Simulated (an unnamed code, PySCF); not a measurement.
# Timings for C4H6BNO3: r²SCAN, CCSD(T) and more

C4H6BNO3 (SMILES O=CN[BH-]1OC=CC=[O+]1) has 15 atoms, and is taken here as neutral and with spin multiplicity 1. A run at the CCSD(T)/def2-SVP level (156 basis functions) finished in 31 s in the unnamed code, on 4 threads of an Intel Xeon Platinum 8488C (Sapphire Rapids).

Neighbour distances include: C–O 1.22 to 1.28 Å, C–N 1.36 Å, B–O 1.53 Å, C–C 1.39 Å. Single points, computed with the unnamed code. Each run used 4 threads of an Intel Xeon Platinum 8488C (Sapphire Rapids).
- MP2 (def2-TZVPP, 363 functions; 9 frozen orbitals): 9.3 s; energy −460.57440 hartree, correlation energy −1.62297 hartree
- CCSD(T) (def2-SVP, 156 functions; 9 frozen orbitals): 31 s; energy −459.81829 hartree, correlation energy −1.40058 hartree

No cost ratio is given, since the runs differ in settings.

Another geometry was used too. Neighbour distances include: C–O 1.21 to 1.27 Å, C–N 1.34 Å, B–O 1.52 Å, B–N 1.53 Å. NMR calculation with field gradients and a triplet excitation, run with PySCF 2.14.0 (with in-house routines). Settings: pcSseg-1 (183 functions); density fitting; PBE0. Result: mean C shielding 25.9 ppm, mean H shielding 25.14 ppm, HOMO–LUMO gap 4.95 eV.

Another geometry was used too. Neighbour distances include: C–O 1.20 to 1.26 Å, C–N 1.35 Å, B–O 1.54 Å, C–C 1.39 Å. Single point, computed with the unnamed code. Settings: def2-SVP (156 functions); no search from other starts. r²SCAN-D4 took 1.5 s on 4 threads of an Intel Xeon Platinum 8488C (Sapphire Rapids). Result: energy −460.79391 hartree.

The CCSD(T)/def2-SVP run was launched with `dft run input.yaml --threads 4 --pin off --max-ram 7830MiB --events-out events.jsonl --progress --plain --runs-dir runs`.

Each time is the wall time of a single run on a shared host, where other jobs can slow it. The unnamed code was a development build of December 2026, and later builds may differ in speed. Unless noted, its times include a search for a lower state from other starts. The results hold for the settings shown, and need not be converged.
